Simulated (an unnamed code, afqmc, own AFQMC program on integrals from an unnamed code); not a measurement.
# What PBE and CCSDT(Q) cost for CH3N

CH3N has 5 atoms, and is taken here with a charge of +1 and with spin multiplicity 2. A run at the CCSDT(Q)/cc-pVTZ level (102 basis functions) needed 19 s in the unnamed code, on one NVIDIA H100 GPU and 2 threads of an AMD EPYC 7R13 (Zen 3).

Neighbour distances: C–N 1.30 Å, N–H 1.01 to 1.02 Å, C–H 1.11 Å. Single points, computed with the unnamed code. Settings: unrestricted.

| Method | Basis | Energy (hartree) | Correlation energy (hartree) | Wall time | Hardware | Notes |
| --- | --- | --- | --- | --- | --- | --- |
| PBE | cc-pVTZ (102 functions) | −94.17152 | – | 1.4 s | 1 × NVIDIA H100 + 2 threads, AMD EPYC 7R13 (Zen 3) |  |
| B97M-V | cc-pVTZ (102 functions) | −94.27649 | – | 2.4 s | 1 × NVIDIA H100 + 2 threads, AMD EPYC 7R13 (Zen 3) |  |
| r²SCAN | cc-pVTZ (102 functions) | −94.23765 | – | 2.0 s | 1 thread, AMD EPYC 7R13 (Zen 3) |  |
| HF | cc-pVTZ (102 functions) | −93.74248 | – | 0.82 s | 1 thread, AMD EPYC 7R13 (Zen 3) |  |
| B3LYP | cc-pVTZ (102 functions) | −94.29316 | – | 2.9 s | 1 × NVIDIA H100 + 2 threads, AMD EPYC 7R13 (Zen 3) |  |
| PBE0 | cc-pVTZ (102 functions) | −94.17724 | – | 1.2 s | 1 thread, AMD EPYC 7R13 (Zen 3) |  |
| ωB97M-V | cc-pVTZ (102 functions) | −94.24488 | – | 3.8 s | 1 thread, AMD EPYC 7R13 (Zen 3) |  |
| B2PLYP | cc-pVTZ (102 functions) | −94.21144 | – | 1.5 s | 1 × NVIDIA H100 + 2 threads, AMD EPYC 7R13 (Zen 3) | 2 frozen orbitals |
| RPA@PBE | cc-pVTZ (102 functions) | −94.27280 | −0.55331 | 2.3 s | 1 × NVIDIA H100 + 2 threads, AMD EPYC 7R13 (Zen 3) | 2 frozen orbitals |
| CCSD(T) | def2-TZVPP (104 functions) | −94.10108 | −0.35546 | 12 s | 1 × NVIDIA H100 + 2 threads, AMD EPYC 7R13 (Zen 3) | 2 frozen orbitals |
| CCSD(T) | def2-QZVPP (204 functions) | −94.12483 | −0.37516 | 12 s | 1 × NVIDIA H100 + 1 thread, AMD EPYC 7R13 (Zen 3) | 2 frozen orbitals |
| CCSDT(Q) | cc-pVTZ (102 functions) | −94.10120 | −0.35872 | 19 s | 1 × NVIDIA H100 + 2 threads, AMD EPYC 7R13 (Zen 3) | 2 frozen orbitals |

No ratio to PBE/cc-pVTZ is drawn for the higher levels, because of different hardware or settings or searches for a lower state.

The geometry is the same as above. Single point, run with afqmc (an in-house AFQMC program). Settings: cc-pVTZ (102 functions); unrestricted; 11 correlated electrons; integrals made beforehand. AFQMC/CISD (phaseless, with the CISD trial state; statistical error 0.29 millihartree) result: energy −94.10039 hartree.

The CCSDT(Q)/cc-pVTZ run was launched with `dft run in.yaml --threads 2 --pin off --events-out ev --progress --plain --max-ram 23808MiB --backend cuda --devices 0, --max-vram 18GiB`.

Each time is the wall time of a single run on a host shared with other jobs, which makes it rough. Other jobs may have used the GPU too. The unnamed code was a development build of December 2026, and later builds may differ in speed. Unless noted, its times include a search for a lower state from other starts. Results belong to these settings; their convergence is not shown here.
